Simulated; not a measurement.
# Timings for Bi2: LDA, CCSD(T) and more

Bi2 (SMILES [Bi]#[Bi]) has 2 atoms, and is taken here as neutral and with spin multiplicity 1. A run at the CCSD(T)/def2-QZVPP level (164 basis functions) finished in 16 s, on one NVIDIA H100 GPU and 2 threads of an AMD EPYC 7R13 (Zen 3).

Neighbour distances: Bi–Bi 2.61 Å. Single points, computed with an electronic-structure code. Settings: core potential.

| Method | Basis | Energy (hartree) | Correlation energy (hartree) | HOMO–LUMO gap (eV) | Wall time | Hardware | Notes |
| --- | --- | --- | --- | --- | --- | --- | --- |
| LDA | def2-TZVPP (100 functions) | −428.77345 | – | 2.11 | 0.60 s | 2 threads, AMD EPYC 7R13 (Zen 3) |  |
| BLYP-D4 | def2-TZVPP (100 functions) | −429.27343 | – | 2.07 | 0.86 s | 2 threads, AMD EPYC 7R13 (Zen 3) |  |
| B97M-V | def2-TZVPP (100 functions) | −429.29586 | – | 2.27 | 2.9 s | 2 threads, AMD EPYC 7R13 (Zen 3) |  |
| r²SCAN-D4 | def2-TZVPP (100 functions) | −429.51427 | – | 2.35 | 2.0 s | 2 threads, AMD EPYC 7R13 (Zen 3) | also forces |
| BHLYP-D4 | def2-TZVPP (100 functions) | −429.08135 | – | 4.67 | 1.3 s | 2 threads, AMD EPYC 7R13 (Zen 3) |  |
| HSE06-D4 | def2-TZVPP (100 functions) | −429.31910 | – | 2.71 | 1.3 s | 2 threads, AMD EPYC 7R13 (Zen 3) |  |
| PBE0-D4 | def2-TZVPP (100 functions) | −429.31990 | – | 3.44 | 1.2 s | 2 threads, AMD EPYC 7R13 (Zen 3) |  |
| B2PLYP | def2-TZVPP (100 functions) | −428.87266 | – | – | 2.6 s | 2 threads, AMD EPYC 7R13 (Zen 3) | 8 frozen orbitals |
| RPA@PBE | def2-TZVPP (100 functions) | −428.16568 | −1.04367 | – | 2.3 s | 2 threads, AMD EPYC 7R13 (Zen 3) | 8 frozen orbitals |
| CCSD(T) | def2-TZVPP (100 functions) | −427.96791 | −0.81580 | – | 6.0 s | 2 threads, AMD EPYC 7R13 (Zen 3) | 8 frozen orbitals |
| CCSD(T) | def2-QZVPP (164 functions) | −428.18879 | −1.03403 | – | 16 s | 1 × NVIDIA H100 + 2 threads, AMD EPYC 7R13 (Zen 3) | 8 frozen orbitals |

At the same numerical settings on the same kind of machine, PBE0-D4/def2-TZVPP took about 0.42 times as long as B97M-V/def2-TZVPP, and RPA@PBE/def2-TZVPP about 0.78 times. A ratio under one can come from fewer iterations or a quieter host. No ratio to B97M-V/def2-TZVPP is drawn for the other higher levels, because of different hardware or settings or possibly different loads on the hosts.

The CCSD(T)/def2-QZVPP run was launched with `dft run in.yaml --threads 2 --pin off --events-out ev --progress --plain --max-ram 32768MiB --backend cuda --devices 0, --max-vram 18GiB`.

Times are wall-clock times, each measured once on a shared host, where other jobs can slow it. Other jobs may have used the GPU too. The times of the program are those of a development build of December 2026. Unless noted, its times include a search for a lower state from other starts. Results belong to these settings; their convergence is not shown here.
